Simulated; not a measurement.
# Timings for CH2FNaOSi: HF and r²SCAN

CH2FNaOSi has 7 atoms, and is taken here as neutral and with spin multiplicity 1. A run at the r²SCAN-D4/def2-SVP level (85 basis functions) finished in 1.7 s, on 1 thread of an Intel Xeon Platinum 8488C (Sapphire Rapids). Every run below took under ten seconds.

Neighbour distances include: Na–Si 2.99 Å, Si–F 1.64 Å, Si–O 1.65 Å, Si–C 1.81 Å. Single points, run with an electronic-structure code. Each run used 1 thread of an Intel Xeon Platinum 8488C (Sapphire Rapids).

| Method | Basis | Energy (hartree) | Wall time | Notes |
| --- | --- | --- | --- | --- |
| r²SCAN-D4 | def2-SVP (85 functions) | −665.69906 | 1.7 s | no search from other starts |
| HF | STO-3G (35 functions) | −655.84287 | 0.20 s |  |

No cost ratio is given, since the runs differ in settings.

The r²SCAN-D4/def2-SVP run was launched with `dft run input.yaml --threads 1 --pin off --max-ram 2610MiB --events-out events.jsonl --progress --plain --runs-dir runs`.

Each time is the wall time of a single run on a shared host, where other jobs can slow it. The program was a development build of December 2026, and later builds may differ in speed. Unless noted, its times include a search for a lower state from other starts. Results belong to these settings; their convergence is not shown here.
